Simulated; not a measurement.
# How long does r²SCAN take for AlSiNH4Br?

AlSiNH4Br (SMILES [NH]1[AlH]<-[Br][SiH2]1) has 8 atoms, and is taken here as neutral and with spin multiplicity 2. A run at the r²SCAN-D4/def2-SVP level (102 basis functions) needed 3.9 s, on 2 threads of an Arm Neoverse V1.

Neighbour distances include: Si–Br 2.29 Å, Al–Br 2.75 Å, Si–N 1.71 Å, Al–N 1.87 Å. Single points, computed with an electronic-structure code. Settings: unrestricted. Each run used 2 threads of an Arm Neoverse V1.

| Method | Basis | Energy (hartree) | Wall time | Notes |
| --- | --- | --- | --- | --- |
| r²SCAN-D4 | def2-SVP (102 functions) | −3162.67009 | 3.9 s | no search from other starts |
| HF | STO-3G (45 functions) | −3125.38266 | 0.32 s |  |

No cost ratio is given, since the runs differ in settings.

The r²SCAN-D4/def2-SVP run was launched with `dft run input.yaml --threads 2 --pin off --max-ram 4350MiB --events-out events.jsonl --progress --plain --runs-dir runs`.

Each time is the wall time of a single run on a shared host, where other jobs can slow it. The program was a development build of December 2026, and later builds may differ in speed. Unless noted, its times include a search for a lower state from other starts. Results belong to these settings; their convergence is not shown here.
